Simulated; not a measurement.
# The cost of calculations on C9H6N2

C9H6N2 (SMILES C=C=Cc1ccc(C#N)nc1) has 17 atoms, and is taken here as neutral and with spin multiplicity 1. A run at the PBE0-D4/def2-TZVP level (377 basis functions) needed 4.8 s, on 8 threads of an Arm Neoverse V1.

Neighbour distances: C–N 1.15 to 1.33 Å, C–C 1.29 to 1.45 Å, C–H 1.08 Å. Single points, run with an electronic-structure code. Hardware for each run: 8 threads of an Arm Neoverse V2.
- r²SCAN-D4 (def2-SVP, 184 functions; no search from other starts): 1.8 s; energy −455.39133 hartree, HOMO–LUMO gap 3.60 eV
- HF (STO-3G, 61 functions): 0.22 s; energy −447.47426 hartree

No cost ratio is given, since the runs differ in settings.

Another geometry was used too. Neighbour distances: C–N 1.16 to 1.34 Å, C–C 1.31 to 1.47 Å, C–H 1.09 to 1.10 Å. Single point, run with an electronic-structure code. Settings: def2-TZVP (377 functions). PBE0-D4 took 4.8 s on 8 threads of an Arm Neoverse V1. Result: energy −455.62640 hartree.

The PBE0-D4/def2-TZVP run was launched with `dft run input.yaml --threads 8 --pin off --max-ram 13920MiB --events-out events.jsonl --progress --plain --runs-dir runs`.

Each time is the wall time of a single run on a shared host, where other jobs can slow it. The times of the program are those of a development build of December 2026. Unless noted, its times include a search for a lower state from other starts. Results belong to these settings; their convergence is not shown here.
